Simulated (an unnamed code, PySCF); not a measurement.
# The cost of calculations on C5H9B

C5H9B (SMILES BC=C(C)C=C) has 15 atoms, and is taken here as neutral and with spin multiplicity 1. A run at the CCSD(T)/def2-SVP level (129 basis functions) finished in 11 s in the unnamed code, on 2 threads of an Intel Xeon 6975P-C (Granite Rapids).

Neighbour distances: C–C 1.34 to 1.50 Å, B–C 1.53 Å, C–H 1.09 to 1.10 Å, B–H 1.21 Å. Single points, computed with the unnamed code. Each one ran with 2 threads of an Intel Xeon 6975P-C (Granite Rapids).
- MP2 (def2-TZVPP, 312 functions; 6 frozen orbitals): 9.6 s; energy −220.21399 hartree, correlation energy −0.92055 hartree
- CCSD(T) (def2-SVP, 129 functions; 6 frozen orbitals): 11 s; energy −219.91076 hartree, correlation energy −0.85640 hartree

No ratio is drawn from the two times, since the runs differ in settings.

Another geometry was used too. Neighbour distances: C–C 1.33 to 1.50 Å, B–C 1.53 Å, C–H 1.08 to 1.09 Å, B–H 1.17 Å. TDDFT calculation with polarisability, computed with PySCF 2.14.0 (with in-house routines). Settings: def2-SVPD (192 functions); density fitting; PBE0 (6 singlets and 2 triplets). Result: lowest singlet excitation 4.57 eV, HOMO–LUMO gap 4.89 eV.

Neighbour distances: C–C 1.33 to 1.50 Å, B–C 1.53 Å, C–H 1.08 to 1.09 Å, B–H 1.17 Å. Single point, computed with the unnamed code. Settings: def2-SVP (129 functions); no search from other starts. r²SCAN-D4 took 1.6 s on 2 threads of an Intel Xeon 6975P-C (Granite Rapids). Result: energy −220.43386 hartree, HOMO–LUMO gap 3.47 eV.

The CCSD(T)/def2-SVP run was launched with `dft run input.yaml --threads 2 --pin off --max-ram 5220MiB --events-out events.jsonl --progress --plain --runs-dir runs`.

Times are wall-clock times, each measured once on a shared host, where other jobs can slow it. The times of the unnamed code are those of a development build of December 2026. Unless noted, its times include a search for a lower state from other starts. The results hold for the settings shown, and need not be converged.
